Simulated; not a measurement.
# Timings for MgAlH2OI: HF and r²SCAN

MgAlH2OI has 6 atoms, and is taken here as neutral and with spin multiplicity 1. A run at the r²SCAN-D4/def2-SVP level (86 basis functions) finished in 1.6 s, on 2 threads of an Arm Neoverse V2.

Neighbour distances include: Al–I 2.63 Å, Mg–I 2.96 Å, Mg–Al 2.92 Å, Al–O 1.61 Å. Single points, computed with an electronic-structure code. Each run used 2 threads of an Arm Neoverse V2.

| Method | Basis | Energy (hartree) | Wall time | Notes |
| --- | --- | --- | --- | --- |
| r²SCAN-D4 | def2-SVP (86 functions) | −816.58418 | 1.6 s | no search from other starts; core potential |
| HF | STO-3G (52 functions) | −7361.96748 | 0.28 s |  |

No ratio is drawn from the two times, since the runs differ in settings.

The r²SCAN-D4/def2-SVP run was launched with `dft run input.yaml --threads 2 --pin off --max-ram 4350MiB --events-out events.jsonl --progress --plain --runs-dir runs`.

Times are wall-clock times, each measured once on a shared host, where other jobs can slow it. The program was a development build of December 2026, and later builds may differ in speed. Unless noted, its times include a search for a lower state from other starts. The results hold for the settings shown, and need not be converged.
